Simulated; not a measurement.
# Timings for Nb3H3Se9: PBE, RPA@PBE and more

Nb3H3Se9 has 15 atoms, and is taken here as neutral and with spin multiplicity 1. A run at the RPA@PBE/def2-SVP level (396 basis functions) needed 11 s, on one NVIDIA H100 GPU and 2 threads of an AMD EPYC 7R13 (Zen 3), building on an earlier run. Every run below took under a minute.

Neighbour distances: Nb–Nb 2.87 to 3.34 Å, Nb–Se 2.46 to 2.82 Å, Se–Se 2.44 Å, Se–H 1.49 to 1.50 Å. Single points, computed with an electronic-structure code. Settings: no search from other starts; core potential; started from an earlier run. Each run used one NVIDIA H100 GPU and 2 threads of an AMD EPYC 7R13 (Zen 3).
- PBE-D4 (def2-SVP, 396 functions): 11 s; energy −21781.58124 hartree, HOMO–LUMO gap 0.97 eV
- r²SCAN-D4 (def2-TZVP, 570 functions; density fitting; also forces): 17 s; energy −21787.38327 hartree, HOMO–LUMO gap 1.13 eV, dipole 1.92 D
- PBE0-D4 (def2-SVP, 396 functions): 9.0 s; energy −21782.10889 hartree, HOMO–LUMO gap 2.41 eV
- PBE-QIDH (def2-TZVP, 570 functions; 81 frozen orbitals; density fitting): 19 s; energy −21781.70787 hartree
- MP2 (def2-SVP, 396 functions; 81 frozen orbitals): 11 s; energy −21770.50519 hartree, correlation energy −3.35733 hartree
- RPA@PBE (def2-SVP, 396 functions; 81 frozen orbitals): 11 s; energy −21771.45076 hartree, correlation energy −4.53536 hartree

No ratio to PBE-D4/def2-SVP is drawn for the higher levels, because of different settings or a start from an earlier run. A busy host probably lengthened the runs of PBE-D4/def2-SVP and r²SCAN-D4/def2-TZVP.

The RPA@PBE/def2-SVP run was launched with `dft run in.yaml --threads 2 --pin off --events-out ev --progress --plain --max-ram 32768MiB --backend cuda --devices 0, --max-vram 18GiB`.

Times are wall-clock times, each measured once on a host shared with other jobs, which makes it rough. Other jobs may have used the GPU too. The times of the program are those of a development build of December 2026. The results hold for the settings shown, and need not be converged.
